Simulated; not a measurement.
Timings for AlGeHClF2: HF and r²SCAN

AlGeHClF2 (SMILES [F][Al]([F])[GeH][Cl]) has 6 atoms, and is taken here as neutral and with spin multiplicity 2. A run at the r²SCAN-D4/def2-SVP level (101 basis functions) took 3.9 s, on 2 threads of an Intel Xeon Platinum 8259CL (Cascade Lake).

Neighbour distances: Ge–Cl 2.13 Å, Al–Ge 2.49 Å, Al–F 1.65 to 1.66 Å, Ge–H 1.61 Å. Single points, run with an electronic-structure code. Settings: unrestricted. Each one ran with 2 threads of an Intel Xeon Platinum 8259CL (Cascade Lake).

Method     Basis                     Energy (hartree)  Wall time  Notes
r²SCAN-D4  def2-SVP (101 functions)  −2979.30093       3.9 s      no search from other starts
HF         STO-3G (47 functions)     −2942.12490       0.67 s

No ratio is drawn from the two times, since the runs differ in settings.

The r²SCAN-D4/def2-SVP run was launched with:
    dft run input.yaml --threads 2 --pin off --max-ram 4350MiB --events-out events.jsonl --progress --plain --runs-dir runs

Each time is the wall time of a single run on a shared host, where other jobs can slow it. The times of the program are those of a development build of December 2026. Unless noted, its times include a search for a lower state from other starts. Results belong to these settings; their convergence is not shown here.
